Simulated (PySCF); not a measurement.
# SiHI4F: results and run times by method

SiHI4F has 7 atoms, and is taken here as neutral and with spin multiplicity 1. A run at the CCSD(T)/def2-SVP level (141 basis functions) needed 12 min in PySCF, on 2 threads of an Intel Xeon Platinum 8259CL (Cascade Lake).

Neighbour distances: Si–I 2.43 to 2.82 Å, Si–F 1.95 Å, I–H 2.05 Å, F–H 1.02 Å. The geometry comes from a search for a transition state. Single points, computed with PySCF 2.14.0. Settings: density fitting; core potential. Each one ran with 2 threads of an Intel Xeon Platinum 8259CL (Cascade Lake).

| Method | Basis | Energy (hartree) | Correlation energy (hartree) | HOMO–LUMO gap (eV) | Dipole (D) | Wall time | Notes |
| --- | --- | --- | --- | --- | --- | --- | --- |
| PBE-D4 | def2-TZVPP (287 functions) | −1580.68225 | – | 2.18 | 0.20 | 81 s |  |
| SVWN5 | def2-TZVPP (287 functions) | −1577.56741 | – | 2.10 | 0.20 | 72 s |  |
| r²SCAN-D4 | def2-TZVPP (287 functions) | −1581.35385 | – | 2.59 | 0.26 | 2.3 min |  |
| B3LYP-D4 | def2-TZVPP (287 functions) | −1581.36122 | – | 3.51 | 0.20 | 47 s |  |
| PBE0-D4 | def2-TZVPP (287 functions) | −1580.80239 | – | 3.96 | 0.20 | 44 s |  |
| ωB97M-V | def2-TZVPP (287 functions) | −1580.83749 | – | 7.79 | 0.18 | 3.4 min |  |
| PBE-QIDH | def2-TZVPP (287 functions) | −1580.08141 | – | – | – | 53 s | 22 frozen orbitals |
| MP2 | def2-TZVPP (287 functions) | −1578.13501 | −2.40165 | – | – | 21 s | 22 frozen orbitals |
| CCSD(T) | def2-SVP (141 functions) | −1576.29317 | −0.83643 | – | – | 12 min | 22 frozen orbitals |

On like hardware and at like settings, PBE0-D4/def2-TZVPP took about 0.54 times as long as PBE-D4/def2-TZVPP, PBE-QIDH/def2-TZVPP about 0.66 times and MP2/def2-TZVPP about 0.26 times. A ratio under one can come from fewer iterations or a quieter host. No ratio to PBE-D4/def2-TZVPP is drawn for ωB97M-V/def2-TZVPP or CCSD(T)/def2-SVP, because of different settings or possibly different loads on the hosts.

The CCSD(T)/def2-SVP run was launched with `python input.py`.

Times are wall-clock times, each measured once on a shared host, where other jobs can slow it. The results hold for the settings shown, and need not be converged.
